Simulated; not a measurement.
# How long does r²SCAN take for CH4LiSi?

CH4LiSi has 7 atoms, and is taken here with a charge of +1 and with spin multiplicity 1. A run at the r²SCAN-D4/def2-SVP level (61 basis functions) took 0.93 s, on 2 threads of an Arm Neoverse V2. Every run below took under ten seconds.

Neighbour distances: Si–C 1.85 Å, C–H 1.09 to 1.12 Å, Li–H 1.43 Å. No bond of normal length joins CH3Si and LiH, which come within 1.85 Å. Single points, computed with an electronic-structure code. Hardware for each run: 2 threads of an Arm Neoverse V2.
- r²SCAN-D4 (def2-SVP, 61 functions; no search from other starts): 0.93 s; energy −336.96646 hartree
- HF (STO-3G, 23 functions): 0.06 s; energy −332.40997 hartree

No ratio is drawn from the two times, since the runs differ in settings.

The r²SCAN-D4/def2-SVP run was launched with `dft run input.yaml --threads 2 --pin off --max-ram 4350MiB --events-out events.jsonl --progress --plain --runs-dir runs`.

Times are wall-clock times, each measured once on a shared host, where other jobs can slow it. The times of the program are those of a development build of December 2026. Unless noted, its times include a search for a lower state from other starts. Results belong to these settings; their convergence is not shown here.
